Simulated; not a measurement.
# What PBE and CCSD(T) cost for CH8FNSi2

CH8FNSi2 (SMILES F[SiH2]NC[SiH3]) has 13 atoms, and is taken here as neutral and with spin multiplicity 1. A run at the CCSD(T)/def2-TZVPP level (289 basis functions) took 86 s, on 4 threads of an Intel Xeon 6975P-C (Granite Rapids).

Neighbour distances include: Si–F 1.60 Å, Si–N 1.70 Å, Si–C 1.89 Å, C–N 1.45 Å. Single points, run with an electronic-structure code. Each one ran with 4 threads of an Intel Xeon 6975P-C (Granite Rapids).

| Method | Basis | Energy (hartree) | Correlation energy (hartree) | HOMO–LUMO gap (eV) | Dipole (D) | Wall time | Notes |
| --- | --- | --- | --- | --- | --- | --- | --- |
| PBE-D4 | def2-TZVPP (289 functions) | −776.15556 | – | 5.50 | 2.18 | 1.6 s | also forces |
| r²SCAN-D4 | def2-TZVPP (289 functions) | −776.52788 | – | 6.18 | 2.18 | 3.0 s | also forces |
| B3LYP-D4 | def2-TZVPP (289 functions) | −776.74624 | – | 7.24 | 2.17 | 3.4 s | also forces |
| PBE0-D4 | def2-TZVPP (289 functions) | −776.22824 | – | 7.71 | – | 2.2 s |  |
| ωB97X-V | def2-TZVPP (289 functions) | −776.52695 | – | 12.10 | – | 4.9 s |  |
| B2PLYP | def2-TZVPP (289 functions) | −776.30045 | – | – | – | 3.9 s | 13 frozen orbitals |
| MP2 | def2-QZVPP (551 functions) | −775.45456 | −0.95806 | – | – | 27 s | 13 frozen orbitals |
| CCSD(T) | def2-TZVPP (289 functions) | −775.44168 | −0.97345 | – | – | 86 s | 13 frozen orbitals |

At the same numerical settings on the same kind of machine, r²SCAN-D4/def2-TZVPP took about 1.8 times as long as PBE-D4/def2-TZVPP, and B3LYP-D4/def2-TZVPP about 2.1 times. No ratio to PBE-D4/def2-TZVPP is drawn for the other higher levels, since the runs differ in settings.

The CCSD(T)/def2-TZVPP run was launched with `dft run in.yaml --threads 4 --pin off --events-out ev --progress --plain --max-ram 10444MiB`.

Times are wall-clock times, each measured once on a host shared with other jobs, which makes it rough. The program was a development build of December 2026, and later builds may differ in speed. Unless noted, its times include a search for a lower state from other starts. The results hold for the settings shown, and need not be converged.
